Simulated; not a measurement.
Timings for C2H3NOSe: BLYP, CCSD(T) and more

C2H3NOSe (SMILES NC1[Se]C1=O) has 8 atoms, and is taken here as neutral and with spin multiplicity 1. A run at the CCSD(T)/def2-TZVPP level (214 basis functions) finished in 1.8 min, on 4 threads of an Arm Neoverse V2.

Neighbour distances include: C–Se 1.89 to 2.17 Å, C–O 1.19 Å, C–N 1.36 Å, C–C 1.46 Å. Single points, run with an electronic-structure code. Hardware for each run: 4 threads of an Arm Neoverse V2.

Method        Basis                       Energy (hartree)  Correlation energy (hartree)  HOMO–LUMO gap (eV)  Dipole (D)  Wall time  Notes
BLYP-D4       def2-TZVPP (214 functions)  −2609.60992       –                             3.56                –           1.4 s
revPBE-D4     def2-TZVPP (214 functions)  −2609.37797       –                             3.62                –           1.5 s
B97M-V        def2-TZVPP (214 functions)  −2609.13397       –                             4.10                –           7.0 s
r²SCAN-D4     def2-TZVPP (214 functions)  −2609.48742       –                             3.98                4.23        3.6 s      also forces
CAM-B3LYP-D4  def2-TZVPP (214 functions)  −2609.63425       –                             7.89                –           2.8 s
HSE06-D4      def2-TZVPP (214 functions)  −2609.08425       –                             4.83                –           2.4 s
PBE0-D4       def2-TZVPP (214 functions)  −2609.09117       –                             5.60                –           2.1 s
B2PLYP        def2-TZVPP (214 functions)  −2609.06758       –                             –                   –           4.4 s      13 frozen orbitals
MP2           def2-QZVPP (407 functions)  −2608.11863       −1.39107                      –                   –           16 s       13 frozen orbitals
RPA@PBE       def2-TZVPP (214 functions)  −2608.17899       −1.57715                      –                   –           3.9 s      13 frozen orbitals
CCSD(T)       def2-TZVPP (214 functions)  −2607.76048       −1.08931                      –                   –           1.8 min    13 frozen orbitals

With matching settings and hardware, B2PLYP/def2-TZVPP took about 3.0 times as long as BLYP-D4/def2-TZVPP, RPA@PBE/def2-TZVPP about 2.7 times and CCSD(T)/def2-TZVPP about 76 times. No ratio to BLYP-D4/def2-TZVPP is drawn for r²SCAN-D4/def2-TZVPP or MP2/def2-QZVPP, since the runs differ in settings.

The CCSD(T)/def2-TZVPP run was launched with:
    dft run in.yaml --threads 4 --pin off --events-out ev --progress --plain --max-ram 10444MiB

Each time is the wall time of a single run on a host shared with other jobs, which makes it rough. The times of the program are those of a development build of December 2026. Unless noted, its times include a search for a lower state from other starts. The results hold for the settings shown, and need not be converged.
